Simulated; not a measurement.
CH8InNSi2 at 2 levels of theory: results, times and hardware

CH8InNSi2 has 13 atoms, and is taken here with a charge of −1 and with spin multiplicity 2. A run at the HSE06-D4/def2-TZVPP level (308 basis functions) needed 47 s, on 4 threads of an Arm Neoverse V2. Every run below took under a minute.

Neighbour distances include: In–N 2.48 Å, Si–Si 2.33 Å, Si–C 1.89 Å, C–N 1.30 Å. Single point with forces, run with an electronic-structure code. Settings: STO-3G (63 functions); unrestricted. PBE0-D3(BJ)-ATM took 2.6 s on 4 threads of an Arm Neoverse V2. Result: energy −6352.71434 hartree.

Another geometry was used too. Neighbour distances include: In–N 2.34 Å, In–C 2.56 Å, Si–Si 2.25 Å, Si–C 1.72 Å. No bond of normal length joins CH7InNSi2 and H, which come within 1.36 Å. The geometry need not be a minimum. Single point with forces, computed with an electronic-structure code. Settings: def2-TZVPP (308 functions); unrestricted; no search from other starts; core potential. HSE06-D4 took 47 s on 4 threads of an Arm Neoverse V2. Result: energy −866.27625 hartree.

The HSE06-D4/def2-TZVPP run was launched with:
    dft run in.yaml --threads 4 --pin off --events-out ev --progress --plain --max-ram 10444MiB

Each time is the wall time of a single run on a shared host, where other jobs can slow it. The times of the program are those of a development build of December 2026. Unless noted, its times include a search for a lower state from other starts. The results hold for the settings shown, and need not be converged.
